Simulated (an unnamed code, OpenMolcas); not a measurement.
What PBE and CCSD(T) cost for InNH2F2

InNH2F2 has 6 atoms, and is taken here with a charge of +1 and with spin multiplicity 2. A run at the CCSD(T)/def2-SVP level (78 basis functions) took 23 s in the unnamed code, on 1 thread of an Arm Neoverse V2.

Neighbour distances: In–F 1.90 Å, In–N 2.26 Å, N–H 1.03 Å. Single points, run with the unnamed code. Settings: def2-SVP (78 functions); unrestricted; core potential. Each one ran with 1 thread of an Arm Neoverse V2.

Method   Energy (hartree)  Correlation energy (hartree)  Wall time  Notes
BLYP     −445.19464        –                             4.2 s
PBE      −445.01487        –                             4.2 s
r²SCAN   −445.22642        –                             6.3 s
HF       −443.24047        –                             1.1 s
B3LYP    −445.32882        –                             3.6 s
PBE0-D4  −445.01459        –                             3.6 s
ωB97M-V  −445.13823        –                             16 s
B2PLYP   −444.79906        –                             4.5 s      7 frozen orbitals
MP2      −443.83500        −0.59452                      1.3 s      7 frozen orbitals
RPA@PBE  −444.09983        −0.92576                      6.0 s      7 frozen orbitals
CCSD(T)  −443.86619        −0.62572                      23 s       7 frozen orbitals

No ratio to PBE is drawn for the higher levels, because of different settings or searches for a lower state. MP2 gives 95 % of the correlation energy of CCSD(T).

Another geometry was used too. Neighbour distances: In–F 1.94 Å, In–N 2.00 Å, N–H 1.01 Å. Single points, computed with OpenMolcas 26.06. Settings: def2-SVPD (114 functions); unrestricted; core potential. Each one ran with 1 thread of an Intel Xeon Platinum 8259CL (Cascade Lake).

Method  Energy (hartree)
PBE     −445.01224
r²SCAN  −445.21508
HF      −443.22150
PBE0    −444.99938

The CCSD(T)/def2-SVP run was launched with:
    dft run molecule.yaml --threads 1 --pin off --max-ram 3480MiB --events-out events.jsonl --progress --plain --runs-dir runs

Each time is the wall time of a single run on a shared host, where other jobs can slow it. The unnamed code was a development build of December 2026, and later builds may differ in speed. Unless noted, its times include a search for a lower state from other starts. The results hold for the settings shown, and need not be converged.
